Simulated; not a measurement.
# AlSiH4OCl at 3 levels of theory: results, times and hardware

AlSiH4OCl has 8 atoms, and is taken here as neutral and with spin multiplicity 1. A geometry optimisation at the PBE0-D4/def2-SVP level (88 basis functions) finished in 15 s, on 2 threads of an Intel Xeon 6975P-C (Granite Rapids). Every run below took under a minute.

Neighbour distances at the start include: Al–Cl 2.23 Å, Si–O 1.68 Å, Al–O 1.78 Å, Si–H 1.46 Å. Geometry optimisations, computed with an electronic-structure code.

| Method | Basis | Energy (hartree) | Dipole (D) | Wall time | Hardware |
| --- | --- | --- | --- | --- | --- |
| PBE-D4 | def2-SVP (88 functions) | −1068.96592 | 0.84 | 30 s | 2 threads, Arm Neoverse V1 |
| r²SCAN-D4 | def2-mTZVP (102 functions) | −1069.83146 | 1.15 | 31 s | 4 threads, Arm Neoverse V2 |
| PBE0-D4 | def2-SVP (88 functions) | −1069.06371 | 1.03 | 15 s | 2 threads, Intel Xeon 6975P-C (Granite Rapids) |

No ratio to PBE-D4/def2-SVP is drawn for r²SCAN-D4/def2-mTZVP or PBE0-D4/def2-SVP, since the runs differ in hardware or settings.

The PBE0-D4/def2-SVP run was launched with `dft run input.yaml --threads 2 --pin off --max-ram 3072MiB --backend cpu --events-out ev --progress --plain --runs-dir out`.

Times are wall-clock times, each measured once on a shared host, where other jobs can slow it. The program was a development build of December 2026, and later builds may differ in speed. Unless noted, its times include a search for a lower state from other starts. The results hold for the settings shown, and need not be converged.
